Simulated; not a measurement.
# Timings for Al2Si: PBE, CCSD(T) and more

Al2Si has 3 atoms, and is taken here as neutral and with spin multiplicity 5, which need not be its ground state. A run at the CCSD(T)/def2-TZVPP level (126 basis functions) needed 8.5 s, on 4 threads of an Arm Neoverse V2, building on an earlier run. Every run below took under ten seconds.

Neighbour distances: Al–Si 2.55 Å, Al–Al 2.80 Å. Single points, computed with an electronic-structure code. Settings: unrestricted; no search from other starts; started from an earlier run. Each one ran with 4 threads of an Arm Neoverse V2.

| Method | Basis | Energy (hartree) | Correlation energy (hartree) | Wall time | Notes |
| --- | --- | --- | --- | --- | --- |
| PBE-D4 | def2-TZVP (111 functions) | −773.85385 | – | 0.80 s |  |
| r²SCAN-D4 | def2-TZVP (111 functions) | −774.17534 | – | 2.2 s |  |
| HF | def2-TZVP (111 functions) | −772.69439 | – | 0.85 s |  |
| CAM-B3LYP-D4 | def2-TZVP (111 functions) | −774.25359 | – | 1.1 s |  |
| LC-ωPBE | def2-TZVP (111 functions) | −773.95794 | – | 1.4 s |  |
| ωB97M-V | def2-TZVP (111 functions) | −774.19707 | – | 3.3 s |  |
| MP2 | def2-TZVP (111 functions) | −772.87894 | −0.18454 | 0.60 s | 15 frozen orbitals |
| RPA@PBE | def2-TZVP (111 functions) | −773.04634 | −0.38545 | 1.2 s | 15 frozen orbitals |
| CCSD(T) | def2-TZVPP (126 functions) | −772.93015 | −0.23567 | 8.5 s | 15 frozen orbitals |

No ratio to PBE-D4/def2-TZVP is drawn for the higher levels, because of different settings or a start from an earlier run.

The CCSD(T)/def2-TZVPP run was launched with `dft run in.yaml --threads 4 --pin off --events-out ev --progress --plain --max-ram 3916MiB`.

Times are wall-clock times, each measured once on a host shared with other jobs, which makes it rough. The program was a development build of December 2026, and later builds may differ in speed. Results belong to these settings; their convergence is not shown here.
